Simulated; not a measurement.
# BSiNH4F at 2 levels of theory: results, times and hardware

BSiNH4F (SMILES [BH]N[SiH2]F) has 8 atoms, and is taken here as neutral and with spin multiplicity 2. A run at the r²SCAN-D4/def2-SVP level (80 basis functions) needed 4.5 s, on 1 thread of an Arm Neoverse V1. Every run below took under ten seconds.

Neighbour distances include: Si–F 1.61 Å, Si–N 1.75 Å, B–N 1.39 Å, Si–H 1.45 Å. Single points, computed with an electronic-structure code. Settings: unrestricted. Each one ran with 1 thread of an Arm Neoverse V1.

| Method | Basis | Energy (hartree) | Wall time | Notes |
| --- | --- | --- | --- | --- |
| r²SCAN-D4 | def2-SVP (80 functions) | −471.02920 | 4.5 s | no search from other starts |
| HF | STO-3G (28 functions) | −464.08637 | 0.20 s |  |

No ratio is drawn from the two times, since the runs differ in settings.

The r²SCAN-D4/def2-SVP run was launched with `dft run input.yaml --threads 1 --pin off --max-ram 2610MiB --events-out events.jsonl --progress --plain --runs-dir runs`.

Times are wall-clock times, each measured once on a shared host, where other jobs can slow it. The times of the program are those of a development build of December 2026. Unless noted, its times include a search for a lower state from other starts. Results belong to these settings; their convergence is not shown here.
